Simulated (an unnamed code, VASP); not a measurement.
BeCl2 at 3 levels of theory: results, times and hardware

The system is a crystal of composition BeCl2. A run at the PBE0 level (6 atoms, 4×4×4 k mesh) finished in VASP, with 4 MPI ranks on an AMD EPYC 7R13 (Zen 3).

Starting cell: 6 atoms, space group Ibam, edges of 6.238 Å, angles of 129.4°, 73.6° and 130.3°, 23.26 Å³ per atom. Relaxations of cell and atoms, run with the unnamed code. Settings: a 6×6×6 k mesh; no spin polarisation.

Method  Basis        Relaxed volume (Å³/atom)  Gap (eV)  Wall time  Hardware
PBE     PAW, 420 eV  28.47                     6.27      50 s       1 thread, Arm Neoverse V1
r²SCAN  PAW, 500 eV  23.66                     7.20      65 s       1 thread, Arm Neoverse V2

No cost ratio is given, since the runs differ in hardware and settings.

Another cell: 6 atoms, space group Ibam, edges of 6.490 Å, angles of 128.4°, 72.5° and 132.8°, 25.61 Å³ per atom. Single point with forces, stress and fields on a grid, run with VASP 6.6.1. Settings: plane waves to 520 eV with PAW (Be, Cl); a 4×4×4 k mesh; no spin polarisation; PBE0 with 4 MPI ranks on an AMD EPYC 7R13 (Zen 3). Result: gap 8.55 eV, pressure 0.1 GPa, largest force 0.032 eV/Å.

Each step of the PBE0 run was launched with:
    mpirun -np 4 vasp_std > vasp.out

Each time is the wall time of a single run on a host shared with other jobs, which makes it rough. The unnamed code was a development build of December 2026, and later builds may differ in speed. Gaps are read on the k mesh, which can miss the band edges. Results belong to these settings; their convergence is not shown here.
